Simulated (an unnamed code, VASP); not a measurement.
# SbAsSe4: results and run times by method

The system is a crystal of composition SbAsSe4. A relaxation of cell and atoms at the r²SCAN+rVV10 level (6 atoms, 6×6×4 k mesh) took 1.7 h in VASP, with 1 MPI rank on a virtual AMD Turin.

Starting cell: 6 atoms, space group P4/mmm, edges of 4.633, 4.633 and 8.511 Å, angles of 90°, 30.44 Å³ per atom. Relaxation of cell and atoms, computed with VASP 6.6.1. Settings: plane waves to 600 eV with PAW (As, Sb, Se); a 6×6×4 k mesh; no spin polarisation. r²SCAN+rVV10 took 1.7 h with 1 MPI rank on a virtual AMD Turin. Result: relaxed volume 31.93 Å³/atom, no gap.

The time of r²SCAN+rVV10 includes a first step with PBE, which took 2.3 min. A busy host probably lengthened the run of r²SCAN+rVV10.

Starting cell: 6 atoms, space group P4/mmm, edges of 4.950, 4.950 and 7.123 Å, angles of 90°, 29.09 Å³ per atom. Relaxation of cell and atoms, run with the unnamed code. Settings: plane waves to 420 eV with PAW; a 4×4×4 k mesh; no spin polarisation. PBEsol result: relaxed volume 24.28 Å³/atom, no gap.

Each step of the r²SCAN+rVV10 run was launched with `mpirun -np 1 vasp_std > vasp.out`.

Each time is the wall time of a single run on a shared host, where other jobs can slow it. The unnamed code was a development build of December 2026. Results belong to these settings; their convergence is not shown here.
